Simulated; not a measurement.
# What r²SCAN and CCSD(T) cost for SiN2H3BrF2

SiN2H3BrF2 (SMILES [NH3+][N-][Si](F)(F)Br) has 9 atoms, and is taken here as neutral and with spin multiplicity 1. A run at the CCSD(T)/def2-SVP level (121 basis functions) needed 23 s, on 2 threads of an Intel Xeon Platinum 8375C (Ice Lake). Every run below took under a minute.

Neighbour distances include: Si–Br 2.29 Å, Si–F 1.63 Å, Si–N 1.67 Å, N–N 1.40 Å. Single points, run with an electronic-structure code. Hardware for each run: 2 threads of an Intel Xeon Platinum 8375C (Ice Lake).

| Method | Basis | Energy (hartree) | Correlation energy (hartree) | Wall time | Notes |
| --- | --- | --- | --- | --- | --- |
| MP2 | def2-TZVPP (256 functions) | −3172.46763 | −1.31754 | 9.3 s | 18 frozen orbitals |
| CCSD(T) | def2-SVP (121 functions) | −3171.40611 | −1.08168 | 23 s | 18 frozen orbitals |

No cost ratio is given, since the runs differ in settings.

Another geometry was used too. Neighbour distances include: Si–Br 2.18 Å, Si–F 1.61 Å, Si–N 1.65 Å, N–N 1.42 Å. Single point, run with an electronic-structure code. Settings: def2-SVP (121 functions); no search from other starts. r²SCAN-D4 took 2.8 s on 2 threads of an Intel Xeon Platinum 8375C (Ice Lake). Result: energy −3173.93356 hartree, HOMO–LUMO gap 4.76 eV.

The CCSD(T)/def2-SVP run was launched with `dft run input.yaml --threads 2 --pin off --max-ram 4350MiB --events-out events.jsonl --progress --plain --runs-dir runs`.

Times are wall-clock times, each measured once on a host shared with other jobs, which makes it rough. The program was a development build of December 2026, and later builds may differ in speed. Unless noted, its times include a search for a lower state from other starts. The results hold for the settings shown, and need not be converged.
